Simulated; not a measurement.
# Sr3RhN3: results and run times by method

The system is a crystal of composition Sr3RhN3. A run at the r²SCAN level (14 atoms, 5×5×6 k mesh) took 75 s, on 1 thread of an Arm Neoverse V2. Every run below took under five minutes.

Cell: 14 atoms, space group P6_3/m, edges of 7.690, 7.690 and 5.306 Å, angles of 90°, 90° and 120°, 19.41 Å³ per atom. Single points with forces and stress, computed with an electronic-structure code. Settings: no spin polarisation.
- PBE (plane waves to 420 eV with PAW; 3×3×4 mesh): 15 s on 1 thread of an Arm Neoverse V1; no gap, pressure 0.8 GPa, largest force 0.146 eV/Å
- r²SCAN (plane waves to 500 eV with PAW; 5×5×6 mesh; also populations and field gradients): 75 s on 1 thread of an Arm Neoverse V2; no gap, pressure −0.4 GPa, largest force 0.066 eV/Å

No cost ratio is given, since the runs differ in hardware and settings.

The r²SCAN run was launched with `dft run input.yaml --threads 1 --pin off --max-ram 2560MiB --backend cpu --events-out ev --progress --plain --runs-dir out`.

Each time is the wall time of a single run on a shared host, where other jobs can slow it. The times of the program are those of a development build of December 2026. The results hold for the settings shown, and need not be converged.
